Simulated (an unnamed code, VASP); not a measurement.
# LiGa: results and run times by method

The system is a crystal of composition LiGa. A run at the r²SCAN level (2 atoms, 14×14×14 k mesh) needed 6.1 s in the unnamed code, on 1 thread of an Arm Neoverse V1.

Cell: 2 atoms, space group Pm-3m, edges of 3.142 Å, angles of 90°, 15.51 Å³ per atom. Single point with fields on a grid, run with VASP 6.6.1. Settings: plane waves to 520 eV with PAW (Ga_d, Li_sv); a 14×14×14 k mesh; no spin polarisation; PBE with 1 MPI rank on an Intel Xeon 6975P-C (Granite Rapids). Result: no gap.

A busy host probably lengthened the run of PBE.

Another cell: 2 atoms, space group Pm-3m, edges of 3.140 Å, angles of 90°, 15.47 Å³ per atom. Single point with forces and stress, computed with the unnamed code. Settings: plane waves to 500 eV with PAW; a 14×14×14 k mesh; no spin polarisation. r²SCAN took 6.1 s on 1 thread of an Arm Neoverse V1. Result: no gap, pressure −1.4 GPa.

The r²SCAN run was launched with `dft run input.yaml --threads 1 --pin off --max-ram 2560MiB --backend cpu --events-out ev --progress --plain --runs-dir out`.

Each time is the wall time of a single run on a host shared with other jobs, which makes it rough. The unnamed code was a development build of December 2026, and later builds may differ in speed. Results belong to these settings; their convergence is not shown here.
